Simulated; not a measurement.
# How long does full CI take for CGe?

CGe has 2 atoms, and is taken here as neutral and with spin multiplicity 3, which need not be its ground state. A run at the full CI/cc-pVDZ level (41 basis functions) finished in 22 s, on one NVIDIA H100 GPU and 2 threads of an AMD EPYC 7R13 (Zen 3). Every run below took under a minute.

Neighbour distances: Ge–C 1.91 Å. Single points, run with an electronic-structure code.

| Method | Basis | Energy (hartree) | Correlation energy (hartree) | Wall time | Hardware | Notes |
| --- | --- | --- | --- | --- | --- | --- |
| PBE | cc-pVDZ (41 functions) | −2114.51371 | – | 2.9 s | 1 thread, AMD EPYC 7R13 (Zen 3) | unrestricted |
| r²SCAN | cc-pVDZ (41 functions) | −2114.83959 | – | 5.5 s | 1 thread, AMD EPYC 7R13 (Zen 3) | unrestricted |
| HF | cc-pVDZ (41 functions) | −2113.05234 | – | 1.9 s | 1 thread, AMD EPYC 7R13 (Zen 3) | unrestricted |
| B3LYP | cc-pVDZ (41 functions) | −2114.92090 | – | 2.2 s | 1 thread, AMD EPYC 7R13 (Zen 3) | unrestricted |
| HSE06 | cc-pVDZ (41 functions) | −2114.55872 | – | 3.6 s | 1 thread, AMD EPYC 7R13 (Zen 3) | unrestricted |
| PBE0 | cc-pVDZ (41 functions) | −2114.55987 | – | 2.5 s | 1 thread, AMD EPYC 7R13 (Zen 3) | unrestricted |
| B2PLYP | cc-pVDZ (41 functions) | −2114.41527 | – | 2.8 s | 1 thread, AMD EPYC 7R13 (Zen 3) | 15 frozen orbitals; unrestricted |
| RPA@PBE | cc-pVDZ (41 functions) | −2113.30588 | −0.31392 | 4.0 s | 1 thread, AMD EPYC 7R13 (Zen 3) | 15 frozen orbitals; unrestricted |
| CCSD(T) | cc-pVDZ (41 functions) | −2113.22558 | −0.17324 | 12 s | 1 thread, AMD EPYC 7R13 (Zen 3) | 15 frozen orbitals; unrestricted |
| CCSDT | 6-31G (38 functions) | −2112.99325 | −0.25588 | 15 s | 1 thread, Intel Xeon Platinum 8488C (Sapphire Rapids) | 10 frozen orbitals; unrestricted |
| CCSDT(Q) | cc-pVDZ (41 functions) | −2113.23081 | −0.21575 | 14 s | 1 thread, AMD EPYC 7R13 (Zen 3) | 15 frozen orbitals; restricted open-shell |
| CCSDTQ | cc-pVDZ (41 functions) | −2113.23078 | −0.21571 | 27 s | 1 × NVIDIA H100 + 2 threads, AMD EPYC 7R13 (Zen 3) | 15 frozen orbitals; restricted open-shell |
| full CI | cc-pVDZ (41 functions) | −2113.23097 | – | 22 s | 1 × NVIDIA H100 + 2 threads, AMD EPYC 7R13 (Zen 3) | 15 frozen orbitals; restricted open-shell |

No ratio to PBE/cc-pVDZ is drawn for the higher levels, because of different hardware or settings or searches for a lower state. ⟨S²⟩ of the unrestricted determinant reaches 2.72, against 2.00 for a pure spin state. The T1 diagnostic reaches 0.094, so coupled cluster is less dependable here than usual.

The full CI/cc-pVDZ run was launched with `dft run in.yaml --threads 2 --pin off --events-out ev --progress --plain --max-ram 16896MiB --backend cuda --devices 0, --max-vram 18GiB`.

Each time is the wall time of a single run on a host shared with other jobs, which makes it rough. Other jobs may have used the GPU too. The times of the program are those of a development build of December 2026. Unless noted, its times include a search for a lower state from other starts. Results belong to these settings; their convergence is not shown here.
